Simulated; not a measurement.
# What r²SCAN and HSE06 cost for K5Te3

The system is a crystal of composition K5Te3. A run at the HSE06 level (16 atoms, 2×2×2 k mesh) finished in 5.0 min, on 6 threads of an Intel Xeon Platinum 8488C (Sapphire Rapids).

Cell: 16 atoms, space group I4/m, edges of 10.237 Å, angles of 95.7°, 95.7° and 143.2°, 38.13 Å³ per atom. Single points with forces, stress, DOS, Bader charges, populations and fields on a grid, run with an electronic-structure code. Settings: no spin polarisation. Hardware for each run: 6 threads of an Intel Xeon Platinum 8488C (Sapphire Rapids).

| Method | Basis | k mesh | Gap (eV) | Pressure (GPa) | Largest force (eV/Å) | Wall time | Notes |
| --- | --- | --- | --- | --- | --- | --- | --- |
| r²SCAN | PAW (an earlier set), 500 eV | 4×4×4 | 0.52 | 0.0 | 0.010 | 86 s | also bands on a path |
| HSE06 | PAW (an earlier set), 420 eV | 2×2×2 | 1.07 | 0.2 | 0.632 | 5.0 min | also bands on a path |
| PBE0 | PAW (an earlier set), 420 eV | 2×2×2 | 1.78 | 0.2 | 0.634 | 1.7 min |  |

No ratio to r²SCAN is drawn for HSE06 or PBE0, since the runs differ in settings.

Starting cell: 16 atoms, space group I4/m, edges of 10.225 Å, angles of 95.6°, 95.6° and 143.7°, 37.56 Å³ per atom. Relaxation of cell and atoms, run with an electronic-structure code. Settings: plane waves to 500 eV with PAW (an earlier set); a 4×4×4 k mesh; no spin polarisation. r²SCAN took 2.1 min on 6 threads of an Intel Xeon Platinum 8488C (Sapphire Rapids). Result: relaxed volume 38.13 Å³/atom, gap 0.52 eV.

The HSE06 run was launched with `dft run input.yaml --threads 6 --pin off --max-ram 14336MiB --backend cpu --events-out ev --progress --plain --runs-dir out`.

Each time is the wall time of a single run on a shared host, where other jobs can slow it. The times of the program are those of a development build of December 2026. Gaps are read on the k mesh, which can miss the band edges. The results hold for the settings shown, and need not be converged.
